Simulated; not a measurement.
Timings for C3H8FNSi: r²SCAN, CCSD(T) and more

C3H8FNSi (SMILES C=C[SiH](F)NC) has 14 atoms, and is taken here as neutral and with spin multiplicity 1. A run at the CCSD(T)/def2-SVP level (128 basis functions) took 27 s, on 2 threads of an Intel Xeon at 2.7 GHz. Every run below took under a minute.

Neighbour distances include: Si–F 1.63 Å, Si–N 1.72 Å, Si–C 1.86 Å, C–N 1.45 Å. Single points, computed with an electronic-structure code. Each one ran with 2 threads of an Intel Xeon at 2.7 GHz.

Method   Basis                       Energy (hartree)  Correlation energy (hartree)  Wall time  Notes
MP2      def2-TZVPP (309 functions)  −562.36192        −1.07970                      14 s       10 frozen orbitals
CCSD(T)  def2-SVP (128 functions)    −561.79142        −0.94186                      27 s       10 frozen orbitals

No ratio is drawn from the two times, since the runs differ in settings.

Another geometry was used too. Neighbour distances include: Si–F 1.61 Å, Si–N 1.71 Å, Si–C 1.89 Å, C–N 1.44 Å. Single point, computed with an electronic-structure code. Settings: def2-SVP (128 functions); no search from other starts. r²SCAN-D4 took 2.3 s on 2 threads of an Intel Xeon at 2.7 GHz. Result: energy −562.80098 hartree.

The CCSD(T)/def2-SVP run was launched with:
    dft run input.yaml --threads 2 --pin off --max-ram 4350MiB --events-out events.jsonl --progress --plain --runs-dir runs

Each time is the wall time of a single run on a shared host, where other jobs can slow it. The program was a development build of December 2026, and later builds may differ in speed. Unless noted, its times include a search for a lower state from other starts. Results belong to these settings; their convergence is not shown here.
